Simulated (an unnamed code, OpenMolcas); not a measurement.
# Timings for SiH3S: PBE, CCSDT(Q) and more

SiH3S has 5 atoms, and is taken here as neutral and with spin multiplicity 4, which need not be its ground state. A run at the CCSDT(Q)/cc-pVDZ level (51 basis functions) finished in 33 s in the unnamed code, on 1 thread of an Intel Xeon Platinum 8488C (Sapphire Rapids).

Neighbour distances: Si–S 2.12 Å, Si–H 1.48 to 1.49 Å. Single points, computed with the unnamed code. Settings: cc-pVDZ (51 functions); unrestricted. Each one ran with 1 thread of an Intel Xeon Platinum 8488C (Sapphire Rapids).

| Method | Energy (hartree) | Correlation energy (hartree) | Wall time | Notes |
| --- | --- | --- | --- | --- |
| PBE | −688.92054 | – | 2.6 s |  |
| revPBE | −689.11766 | – | 2.8 s |  |
| r²SCAN | −689.18796 | – | 5.0 s |  |
| HF | −687.98581 | – | 0.87 s |  |
| B3LYP | −689.28094 | – | 1.6 s |  |
| PBE0 | −688.97925 | – | 1.8 s |  |
| ωB97M-V | −689.17630 | – | 6.5 s |  |
| B2PLYP | −688.96355 | – | 1.8 s | 10 frozen orbitals |
| MP2 | −689.69337 | −0.20382 | 0.54 s | 10 frozen orbitals; scalar-relativistic |
| RPA@PBE | −688.37389 | −0.43021 | 4.0 s | 10 frozen orbitals |
| CCSD | −688.23438 | −0.24857 | 3.3 s | 10 frozen orbitals |
| CCSD(T) | −688.24099 | −0.25518 | 3.5 s | 10 frozen orbitals |
| CCSDT(Q) | −688.24292 | −0.25711 | 33 s | 10 frozen orbitals |

No ratio to PBE is drawn for the higher levels, because of different settings or searches for a lower state. CCSDT(Q) lies 1.93 millihartree below CCSD(T).

Another geometry was used too. Neighbour distances: Si–S 2.12 Å, Si–H 1.46 Å. Single points, run with OpenMolcas 26.06. Settings: STO-3G (21 functions). Hardware for each run: 1 thread of an Arm Neoverse V2.

| Method | Energy (hartree) | Dipole (D) | Notes |
| --- | --- | --- | --- |
| PBE | −681.04331 | 2.08 | unrestricted |
| r²SCAN | −681.36228 | 2.28 | unrestricted |
| HF | −680.25595 | 2.79 | unrestricted |
| PBE0 | −681.15333 | 2.38 | unrestricted |
| CCSD(T) | −680.31245 | – | 10 frozen orbitals; restricted open-shell |

The CCSDT(Q)/cc-pVDZ run was launched with `dft run in.yaml --threads 1 --pin off --events-out ev --progress --plain --max-ram 2393MiB`.

Each time is the wall time of a single run on a host shared with other jobs, which makes it rough. The times of the unnamed code are those of a development build of December 2026. Unless noted, its times include a search for a lower state from other starts. The results hold for the settings shown, and need not be converged.
